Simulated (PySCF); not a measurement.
BOF: results and run times by method

The system is BOF in a periodic box. A run at the G₀W₀@PBE0 level (3 atoms, 1×1×1 k mesh) finished in 14 s in PySCF, on 2 threads of an Intel Xeon at 2.5 GHz (Skylake/Cascade Lake), building on an earlier run.

Cell: 3 atoms, edges of 11.000, 11.000 and 10.000 Å, angles of 90°. Single points, computed with PySCF 2.14.0. Settings: Gaussian basis 6-31g* (all-electron); a 1×1×1 k mesh; no spin polarisation; integrals read from an earlier run. Hardware for each run: 2 threads of an Intel Xeon at 2.5 GHz (Skylake/Cascade Lake).

Method     Gap (eV)  Correlation energy (eV/atom)  Wall time  Notes
RPA@PBE    –         −5.525                        17 s       3 frozen bands; time includes a second solve with a finite-size correction
G₀W₀@PBE0  16.22     –                             14 s       3 frozen bands

No ratio is drawn from the two times, because of a start from an earlier run. The 16.22 eV of G₀W₀@PBE0 is a quasiparticle gap; its starting point has 10.92 eV.

The G₀W₀@PBE0 run was launched with:
    OMP_NUM_THREADS=2 python -u run.py > log

Each time is the wall time of a single run on a shared host, where other jobs can slow it. Gaps lie between the cell's highest filled and lowest empty level on the k mesh. Results belong to these settings; their convergence is not shown here.
